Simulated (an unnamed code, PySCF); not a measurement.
# Timings for C6H14O: r²SCAN and more

C6H14O (SMILES CCC(C)(C)OC) has 21 atoms, and is taken here as neutral and with spin multiplicity 1.

Neighbour distances: C–O 1.40 to 1.43 Å, C–C 1.52 to 1.54 Å, C–H 1.09 to 1.10 Å. Single points, run with the unnamed code. Each run used 4 threads of an Intel Xeon Platinum 8259CL (Cascade Lake).

| Method | Basis | Energy (hartree) | Wall time | Notes |
| --- | --- | --- | --- | --- |
| r²SCAN-D4 | def2-SVP (168 functions) | −311.86386 | 2.0 s | no search from other starts |
| HF | STO-3G (49 functions) | −306.45250 | 0.40 s |  |

No ratio is drawn from the two times, since the runs differ in settings.

Neighbour distances: C–O 1.40 to 1.43 Å, C–C 1.52 to 1.54 Å, C–H 1.09 to 1.10 Å. TDDFT calculation with polarisability, computed with PySCF 2.14.0 (with in-house routines). Settings: def2-SVPD (255 functions); density fitting; PBE0 (6 singlets and 2 triplets). Result: lowest singlet excitation 6.85 eV, HOMO–LUMO gap 7.94 eV.

The r²SCAN-D4/def2-SVP run was launched with `dft run input.yaml --threads 4 --pin off --max-ram 8700MiB --events-out events.jsonl --progress --plain --runs-dir runs`.

Times are wall-clock times, each measured once on a host shared with other jobs, which makes it rough. The unnamed code was a development build of December 2026, and later builds may differ in speed. Unless noted, its times include a search for a lower state from other starts. The results hold for the settings shown, and need not be converged.
